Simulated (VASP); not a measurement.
# The cost of calculations on B27N26

The system is a supercell of composition B27N26 with a charge of +1 per cell. A run at the HSE06 level (53 atoms, 2×2×2 k mesh) took 31 min in VASP, on one NVIDIA H100 GPU and 1 MPI rank on an Intel Xeon Platinum 8481C (Sapphire Rapids).

Cell: 53 atoms, edges of 7.669 Å, angles of 60°, 6.02 Å³ per atom. Single points with forces and stress, computed with VASP 6.6.1. Settings: plane waves to 520 eV with PAW (B, N); a 2×2×2 k mesh; no spin polarisation. Each one ran with one NVIDIA H100 GPU and 1 MPI rank on an Intel Xeon Platinum 8481C (Sapphire Rapids).

| Method | Largest force (eV/Å) | Wall time | Notes |
| --- | --- | --- | --- |
| PBE | 0.014 | 1.8 min | also fields on a grid |
| HSE06 | 0.095 | 31 min | PRECFOCK = Fast |

No ratio is drawn from the two times, since the runs differ in settings. The time of HSE06 includes a first step with PBE, which took 70 s.

Each step of the HSE06 run was launched with `mpirun -np 1 vasp_std > vasp.out`.

Times are wall-clock times, each measured once on a host shared with other jobs, which makes it rough. Other jobs may have used the GPU too. The results hold for the settings shown, and need not be converged.
